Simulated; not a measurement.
# BaGa2H2: results and run times by method

The system is a crystal of composition BaGa2H2. A run at the r²SCAN level (5 atoms, 8×8×8 k mesh) finished in 31 s, on 1 thread of an Arm Neoverse V2.

Starting cell: 5 atoms, space group Cmmm, edges of 5.268, 5.268 and 4.091 Å, angles of 90°, 90° and 118.8°, 19.90 Å³ per atom. Relaxation of cell and atoms, run with an electronic-structure code. Settings: plane waves to 420 eV with PAW; a 4×4×4 k mesh; no spin polarisation. PBE took 49 s on 1 thread of an Arm Neoverse V2. Result: relaxed volume 20.23 Å³/atom, no gap.

Another cell: 5 atoms, space group Cmmm, edges of 5.229, 5.229 and 4.009 Å, angles of 90°, 90° and 115.2°, 19.84 Å³ per atom. Single point with forces and stress, computed with an electronic-structure code. Settings: plane waves to 500 eV with PAW; an 8×8×8 k mesh; no spin polarisation. r²SCAN took 31 s on 1 thread of an Arm Neoverse V2. Result: no gap, pressure −0.8 GPa, largest force 0.218 eV/Å.

The r²SCAN run was launched with `dft run input.yaml --threads 1 --pin off --max-ram 2560MiB --backend cpu --events-out ev --progress --plain --runs-dir out`.

Each time is the wall time of a single run on a host shared with other jobs, which makes it rough. The program was a development build of December 2026, and later builds may differ in speed. The results hold for the settings shown, and need not be converged.
